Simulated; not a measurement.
# Timings for NaZn15S16: PBE, HSE06 and more

The system is a supercell of composition NaZn15S16. A run at the HSE06 level (32 atoms, 1×1×1 shifted k mesh) needed 5.0 min, on 8 threads of an Intel Xeon Platinum 8175M (Skylake), building on an earlier run. Every run below took under ten minutes.

Cell: 32 atoms, edges of 9.429 Å, angles of 109.5°, 20.16 Å³ per atom. Single points with forces, computed with an electronic-structure code. Settings: a 1×1×1 shifted k mesh; spin-polarised; total moment held. Each one ran with 8 threads of an Intel Xeon Platinum 8175M (Skylake).

| Method | Basis | Gap (eV) | Largest force (eV/Å) | Net moment (μB) | Wall time | Notes |
| --- | --- | --- | --- | --- | --- | --- |
| PBE | PAW (an earlier set), 550 eV | none | 0.047 | 1.00 | 17 s |  |
| r²SCAN | PAW (an earlier set), 500 eV | 0.01 | 0.067 | 1.00 | 39 s |  |
| HSE06 | PAW (an earlier set), 420 eV | – | 0.056 | – | 5.0 min | started from an earlier run; also populations, field gradients and analysis of states |

No ratio to PBE is drawn for r²SCAN or HSE06, since the runs differ in settings. At one k point in this cell, the results of HSE06 may be off.

The HSE06 run was launched with `dft run input.yaml --threads 8 --pin off --max-ram 19783MiB --backend cpu --events-out ev --progress --plain --runs-dir out`.

Each time is the wall time of a single run on a host shared with other jobs, which makes it rough. The times of the program are those of a development build of December 2026. With spin, its times can include a search for a lower state. Gaps lie between the cell's highest filled and lowest empty level on the k mesh. The 1×1×1 mesh is coarse, and a denser one would cost more. The results hold for the settings shown, and need not be converged.
